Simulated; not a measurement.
CB3: results and run times by method

CB3 has 4 atoms, and is taken here with a charge of −1 and with spin multiplicity 1. A run at the PBE0-D4/def2-TZVPD level (148 basis functions) finished in 0.60 s, on 4 threads of an Arm Neoverse V2. Every run below took under ten seconds.

Neighbour distances: B–C 1.42 Å, B–B 1.65 to 1.81 Å. Single points, run with an electronic-structure code. Settings: def2-TZVPD (148 functions). Hardware for each run: 4 threads of an Arm Neoverse V2.

Method     Energy (hartree)  HOMO–LUMO gap (eV)  Wall time  Notes
PBE-D4     −112.30260        0.12                0.55 s     no search from other starts; started from an earlier run
r²SCAN-D4  −112.38664        0.22                1.2 s      no search from other starts; started from an earlier run
PBE0-D4    −112.29917        1.49                0.60 s

No ratio to PBE-D4 is drawn for r²SCAN-D4 or PBE0-D4, because of different settings or a start from an earlier run. The highest filled level lies above zero in at least one run, where the extra charge is then held only by the finite basis.

The PBE0-D4 run was launched with:
    dft run in.yaml --threads 4 --pin off --events-out ev --progress --plain --max-ram 3916MiB

Times are wall-clock times, each measured once on a shared host, where other jobs can slow it. The times of the program are those of a development build of December 2026. Unless noted, its times include a search for a lower state from other starts. The results hold for the settings shown, and need not be converged.
